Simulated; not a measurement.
# What PBE and r²SCAN cost for TiPdSn

The system is a crystal of composition TiPdSn. A relaxation of cell and atoms at the r²SCAN level (3 atoms, 10×10×10 k mesh) took 70 s, on 1 thread of an Intel Xeon Platinum 8488C (Sapphire Rapids).

Starting cell: 3 atoms, space group F-43m, edges of 4.367 Å, angles of 60°, 19.63 Å³ per atom. Relaxations of cell and atoms, computed with an electronic-structure code. Settings: a 10×10×10 k mesh; no spin polarisation.
- PBE (plane waves to 420 eV with PAW): 37 s on 1 thread of an Arm Neoverse V1; relaxed volume 19.98 Å³/atom, gap 0.47 eV
- r²SCAN (plane waves to 500 eV with PAW): 70 s on 1 thread of an Intel Xeon Platinum 8488C (Sapphire Rapids); relaxed volume 19.57 Å³/atom, gap 0.55 eV

No ratio is drawn from the two times, since the runs differ in hardware and settings.

The r²SCAN run was launched with `dft run input.yaml --threads 1 --pin off --max-ram 2560MiB --backend cpu --events-out ev --progress --plain --runs-dir out`.

Each time is the wall time of a single run on a shared host, where other jobs can slow it. The times of the program are those of a development build of December 2026. Gaps are read on the k mesh, which can miss the band edges. Results belong to these settings; their convergence is not shown here.
